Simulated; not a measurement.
# Timings for CH5GaOS: LDA, CCSD(T) and more

CH5GaOS (SMILES [OH][GaH][CH2]S) has 9 atoms, and is taken here as neutral and with spin multiplicity 1. A run at the CCSD(T)/def2-TZVPP level (222 basis functions) needed 95 s, on 4 threads of an AMD EPYC 7R13 (Zen 3).

Neighbour distances include: Ga–O 1.79 Å, Ga–C 1.96 Å, C–S 1.83 Å, Ga–H 1.56 Å. Single points, run with an electronic-structure code. Each one ran with 4 threads of an AMD EPYC 7R13 (Zen 3).

| Method | Basis | Energy (hartree) | Correlation energy (hartree) | HOMO–LUMO gap (eV) | Dipole (D) | Wall time | Notes |
| --- | --- | --- | --- | --- | --- | --- | --- |
| LDA | def2-TZVPP (222 functions) | −2434.14394 | – | 4.06 | – | 1.3 s |  |
| BLYP-D4 | def2-TZVPP (222 functions) | −2439.51445 | – | 4.10 | – | 2.0 s |  |
| B97M-V | def2-TZVPP (222 functions) | −2438.97699 | – | 4.57 | – | 8.0 s |  |
| r²SCAN-D4 | def2-TZVPP (222 functions) | −2439.37293 | – | 4.67 | 1.75 | 4.1 s | also forces |
| CAM-B3LYP-D4 | def2-TZVPP (222 functions) | −2439.55677 | – | 8.29 | – | 3.7 s |  |
| HSE06-D4 | def2-TZVPP (222 functions) | −2438.93857 | – | 5.35 | – | 3.5 s |  |
| PBE0-D4 | def2-TZVPP (222 functions) | −2438.95278 | – | 6.11 | – | 3.3 s |  |
| B2PLYP | def2-TZVPP (222 functions) | −2438.89123 | – | – | – | 5.5 s | 16 frozen orbitals |
| MP2 | def2-QZVPP (423 functions) | −2437.68578 | −1.12499 | – | – | 20 s | 16 frozen orbitals |
| RPA@PBE | def2-TZVPP (222 functions) | −2437.76640 | −1.33128 | – | – | 7.0 s | 16 frozen orbitals |
| CCSD(T) | def2-TZVPP (222 functions) | −2437.39664 | −0.89337 | – | – | 95 s | 16 frozen orbitals |

With matching settings and hardware, B2PLYP/def2-TZVPP took about 4.2 times as long as LDA/def2-TZVPP, RPA@PBE/def2-TZVPP about 5.4 times and CCSD(T)/def2-TZVPP about 73 times. No ratio to LDA/def2-TZVPP is drawn for r²SCAN-D4/def2-TZVPP or MP2/def2-QZVPP, since the runs differ in settings.

The CCSD(T)/def2-TZVPP run was launched with `dft run in.yaml --threads 4 --pin off --events-out ev --progress --plain --max-ram 10444MiB`.

Each time is the wall time of a single run on a host shared with other jobs, which makes it rough. The program was a development build of December 2026, and later builds may differ in speed. Unless noted, its times include a search for a lower state from other starts. Results belong to these settings; their convergence is not shown here.
